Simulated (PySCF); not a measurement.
# What PBE and PBE0 cost for C7H9PS

C7H9PS (SMILES CCC=Pc1ccsc1) has 18 atoms, and is taken here as neutral and with spin multiplicity 1. An NMR calculation at the PBE0/pcSseg-1 level (212 basis functions) took 31 s in PySCF, on 1 thread of an Intel Xeon 6975P-C (Granite Rapids). Every run below took under a minute.

Neighbour distances: C–S 1.71 to 1.72 Å, C–P 1.68 to 1.82 Å, C–C 1.37 to 1.52 Å, C–H 1.09 to 1.11 Å. NMR calculations, run with PySCF 2.14.0 (with in-house routines). Settings: pcSseg-1 (212 functions); density fitting. Hardware for each run: 1 thread of an Intel Xeon 6975P-C (Granite Rapids).
- PBE: 35 s; mean C shielding 66.5 ppm, mean H shielding 26.69 ppm, HOMO–LUMO gap 3.24 eV
- PBE0 (continuum solvent, acetonitrile): 31 s; mean C shielding 67.4 ppm, mean H shielding 26.54 ppm, HOMO–LUMO gap 4.99 eV

No cost ratio is given, since the runs differ in settings.

Each time is the wall time of a single run on a shared host, where other jobs can slow it. Results belong to these settings; their convergence is not shown here.
